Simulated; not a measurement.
# What BLYP and CCSD(T) cost for C2H7NOSi

C2H7NOSi (SMILES CNC(=O)[SiH3]) has 12 atoms, and is taken here as neutral and with spin multiplicity 1. A run at the CCSD(T)/def2-TZVPP level (264 basis functions) needed 3.5 min, on 4 threads of an Arm Neoverse V1. Every run below took under five minutes.

Neighbour distances include: Si–C 1.92 Å, C–O 1.22 Å, C–N 1.35 to 1.44 Å, Si–H 1.48 to 1.49 Å. Single points, computed with an electronic-structure code. Hardware for each run: 4 threads of an Arm Neoverse V1.

| Method | Basis | Energy (hartree) | Correlation energy (hartree) | HOMO–LUMO gap (eV) | Dipole (D) | Wall time | Notes |
| --- | --- | --- | --- | --- | --- | --- | --- |
| BLYP-D4 | def2-TZVPP (264 functions) | −499.93537 | – | 4.40 | – | 2.4 s |  |
| revPBE-D4 | def2-TZVPP (264 functions) | −499.89148 | – | 4.39 | – | 2.3 s |  |
| B97M-V | def2-TZVPP (264 functions) | −499.87925 | – | 4.96 | – | 10 s |  |
| r²SCAN-D4 | def2-TZVPP (264 functions) | −499.84587 | – | 4.83 | 3.54 | 5.5 s | also forces |
| BHLYP-D4 | def2-TZVPP (264 functions) | −499.87400 | – | 9.34 | – | 3.5 s |  |
| HSE06-D4 | def2-TZVPP (264 functions) | −499.61114 | – | 6.04 | – | 3.5 s |  |
| PBE0-D4 | def2-TZVPP (264 functions) | −499.62925 | – | 6.82 | – | 3.3 s |  |
| B2PLYP | def2-TZVPP (264 functions) | −499.69987 | – | – | – | 6.5 s | 9 frozen orbitals |
| MP2 | def2-QZVPP (508 functions) | −499.13162 | −0.96261 | – | – | 28 s | 9 frozen orbitals |
| RPA@PBE | def2-TZVPP (264 functions) | −499.56752 | −1.48462 | – | – | 6.5 s | 9 frozen orbitals |
| CCSD(T) | def2-TZVPP (264 functions) | −499.12771 | −0.97753 | – | – | 3.5 min | 9 frozen orbitals |

On like hardware and at like settings, B2PLYP/def2-TZVPP took about 2.7 times as long as BLYP-D4/def2-TZVPP, RPA@PBE/def2-TZVPP about 2.7 times and CCSD(T)/def2-TZVPP about 88 times. No ratio to BLYP-D4/def2-TZVPP is drawn for r²SCAN-D4/def2-TZVPP or MP2/def2-QZVPP, since the runs differ in settings.

The CCSD(T)/def2-TZVPP run was launched with `dft run in.yaml --threads 4 --pin off --events-out ev --progress --plain --max-ram 10444MiB`.

Each time is the wall time of a single run on a shared host, where other jobs can slow it. The program was a development build of December 2026, and later builds may differ in speed. Unless noted, its times include a search for a lower state from other starts. The results hold for the settings shown, and need not be converged.
